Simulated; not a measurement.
# The cost of calculations on BeBr2

BeBr2 has 3 atoms, and is taken here with a charge of −1 and with spin multiplicity 2. A run at the PBE0-D4/def2-TZVPD level (136 basis functions) needed 33 s, on 4 threads of an Arm Neoverse V1. Every run below took under a minute.

Neighbour distances: Be–Br 1.96 Å. Single points, computed with an electronic-structure code. Settings: def2-TZVPD (136 functions); unrestricted. Each one ran with 4 threads of an Arm Neoverse V1.

| Method | Energy (hartree) | Wall time | Notes |
| --- | --- | --- | --- |
| PBE-D4 | −5162.38006 | 2.2 s | no search from other starts; started from an earlier run |
| r²SCAN-D4 | −5163.14203 | 12 s | no search from other starts; started from an earlier run |
| PBE0-D4 | −5162.56230 | 33 s |  |

No ratio to PBE-D4 is drawn for r²SCAN-D4 or PBE0-D4, because of different settings or a start from an earlier run. The highest filled level lies above zero in at least one run, where the extra charge is then held only by the finite basis.

The PBE0-D4 run was launched with `dft run in.yaml --threads 4 --pin off --events-out ev --progress --plain --max-ram 3916MiB`.

Times are wall-clock times, each measured once on a host shared with other jobs, which makes it rough. The times of the program are those of a development build of December 2026. Unless noted, its times include a search for a lower state from other starts. The results hold for the settings shown, and need not be converged.
